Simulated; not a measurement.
# VAl34N36: results and run times by method

The system is a supercell of composition VAl34N36 with a charge of −1 per cell. A run at the HSE06 level (71 atoms, 1×1×1 shifted k mesh) needed 3.3 min, on 8 threads of an Arm Neoverse N1, building on an earlier run. Every run below took under five minutes.

Cell: 71 atoms, edges of 9.389, 9.389 and 10.035 Å, angles of 90°, 90° and 120°, 10.79 Å³ per atom. Single points with forces, run with an electronic-structure code. Settings: no spin polarisation. Each run used 8 threads of an Arm Neoverse N1.

| Method | Basis | k mesh | Gap (eV) | Largest force (eV/Å) | Wall time | Notes |
| --- | --- | --- | --- | --- | --- | --- |
| PBE | PAW (an earlier set), 420 eV | 2×2×2 shifted | 1.01 | 0.136 | 42 s | started from an earlier run; also populations and analysis of states |
| r²SCAN | PAW (an earlier set), 500 eV | 1×1×1 shifted | 1.22 | 0.266 | 23 s |  |
| HSE06 | PAW (an earlier set), 420 eV | 1×1×1 shifted | 2.24 | 0.918 | 3.3 min | started from an earlier run; also populations and analysis of states |

No ratio to PBE is drawn for r²SCAN or HSE06, since the runs differ in settings.

The HSE06 run was launched with `dft run input.yaml --threads 8 --pin off --max-ram 19783MiB --backend cpu --events-out ev --progress --plain --runs-dir out`.

Each time is the wall time of a single run on a shared host, where other jobs can slow it. The times of the program are those of a development build of December 2026. Gaps lie between the cell's highest filled and lowest empty level on the k mesh. The 1×1×1 mesh is coarse, and a denser one would cost more. Results belong to these settings; their convergence is not shown here.
